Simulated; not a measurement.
# How long does CCSD(T) take for KH2Te?

KH2Te has 4 atoms, and is taken here with a charge of +1 and with spin multiplicity 1. A run at the CCSD(T)/def2-TZVPPD level (129 basis functions) finished in 16 s, on 2 threads of an Arm Neoverse V2.

Neighbour distances: K–Te 3.63 Å, Te–H 1.66 Å. Single points, run with an electronic-structure code. Settings: core potential. Each run used 2 threads of an Arm Neoverse V2.

| Method | Basis | Energy (hartree) | Correlation energy (hartree) | HOMO–LUMO gap (eV) | Wall time | Notes |
| --- | --- | --- | --- | --- | --- | --- |
| PBE-D4 | def2-TZVPPD (129 functions) | −868.74658 | – | – | 1.8 s |  |
| revPBE-D4 | def2-TZVPPD (129 functions) | −868.92609 | – | – | 1.8 s |  |
| B97M-V | def2-TZVPPD (129 functions) | −868.81549 | – | – | 8.0 s |  |
| r²SCAN-D4 | def2-TZVPPD (129 functions) | −869.04488 | – | – | 3.3 s |  |
| B3LYP-D4 | def2-TZVPPD (129 functions) | −869.08603 | – | – | 2.6 s |  |
| PBE0-D4 | def2-TZVPPD (129 functions) | −868.81628 | – | 5.84 | 2.1 s |  |
| ωB97M-V | def2-TZVPPD (129 functions) | −868.91414 | – | – | 8.5 s |  |
| B2PLYP | def2-TZVPPD (129 functions) | −868.64921 | – | – | 3.9 s | 9 frozen orbitals |
| MP2 | def2-QZVPPD (227 functions) | −868.02628 | −0.83972 | – | 5.5 s | 9 frozen orbitals |
| CCSD(T) | def2-TZVPPD (129 functions) | −867.81857 | −0.64523 | – | 16 s | 9 frozen orbitals |

On like hardware and at like settings, ωB97M-V/def2-TZVPPD took about 4.7 times as long as PBE-D4/def2-TZVPPD, B2PLYP/def2-TZVPPD about 2.2 times and CCSD(T)/def2-TZVPPD about 8.9 times. No ratio to PBE-D4/def2-TZVPPD is drawn for MP2/def2-QZVPPD, since the runs differ in settings.

The CCSD(T)/def2-TZVPPD run was launched with `dft run in.yaml --threads 2 --pin off --events-out ev --progress --plain --max-ram 5222MiB`.

Each time is the wall time of a single run on a host shared with other jobs, which makes it rough. The program was a development build of December 2026, and later builds may differ in speed. Unless noted, its times include a search for a lower state from other starts. Results belong to these settings; their convergence is not shown here.
